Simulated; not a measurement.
# Timings for B9: PBE, PBE0 and more

B9 has 9 atoms, and is taken here with a charge of −1 and with spin multiplicity 3, which need not be its ground state. A run at the PBE0-D4/def2-TZVPD level (333 basis functions) took 70 s, on 4 threads of an Arm Neoverse V2. Every run below took under five minutes.

Neighbour distances: B–B 1.53 to 1.98 Å. Single points, computed with an electronic-structure code. Settings: def2-TZVPD (333 functions); unrestricted; no search from other starts. Hardware for each run: 4 threads of an Arm Neoverse V2.

| Method | Energy (hartree) | Wall time | Notes |
| --- | --- | --- | --- |
| PBE-D4 | −223.13648 | 24 s | started from an earlier run |
| r²SCAN-D4 | −223.33014 | 67 s | started from an earlier run |
| PBE0-D4 | −223.15733 | 70 s |  |

No ratio to PBE-D4 is drawn for r²SCAN-D4 or PBE0-D4, because of different settings or a start from an earlier run. The highest filled level lies above zero in at least one run, where the extra charge is then held only by the finite basis.

The PBE0-D4 run was launched with `dft run in.yaml --threads 4 --pin off --events-out ev --progress --plain --max-ram 4787MiB`.

Times are wall-clock times, each measured once on a host shared with other jobs, which makes it rough. The program was a development build of December 2026, and later builds may differ in speed. The results hold for the settings shown, and need not be converged.
